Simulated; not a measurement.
# C4H5ClF2: results and run times by method

C4H5ClF2 (SMILES FC(F)C=CCCl) has 12 atoms, and is taken here as neutral and with spin multiplicity 1. A run at the CCSD(T)/def2-SVP level (127 basis functions) finished in 30 s, on 2 threads of an Intel Xeon at 2.7 GHz.

Neighbour distances: C–Cl 1.80 Å, C–F 1.36 Å, C–C 1.33 to 1.50 Å, C–H 1.09 to 1.11 Å. Single points, computed with an electronic-structure code. Each run used 2 threads of an Intel Xeon at 2.7 GHz.

| Method | Basis | Energy (hartree) | Correlation energy (hartree) | Wall time | Notes |
| --- | --- | --- | --- | --- | --- |
| MP2 | def2-TZVPP (298 functions) | −814.23374 | −1.33575 | 12 s | 11 frozen orbitals |
| CCSD(T) | def2-SVP (127 functions) | −813.43536 | −1.11860 | 30 s | 11 frozen orbitals |

No cost ratio is given, since the runs differ in settings.

Another geometry was used too. Neighbour distances: C–Cl 1.80 Å, C–F 1.35 to 1.36 Å, C–C 1.32 to 1.50 Å, C–H 1.08 to 1.10 Å. Single point, run with an electronic-structure code. Settings: def2-SVP (127 functions); no search from other starts. r²SCAN-D4 took 2.1 s on 2 threads of an Intel Xeon at 2.7 GHz. Result: energy −814.67401 hartree.

The CCSD(T)/def2-SVP run was launched with `dft run input.yaml --threads 2 --pin off --max-ram 4350MiB --events-out events.jsonl --progress --plain --runs-dir runs`.

Each time is the wall time of a single run on a host shared with other jobs, which makes it rough. The times of the program are those of a development build of December 2026. Unless noted, its times include a search for a lower state from other starts. Results belong to these settings; their convergence is not shown here.
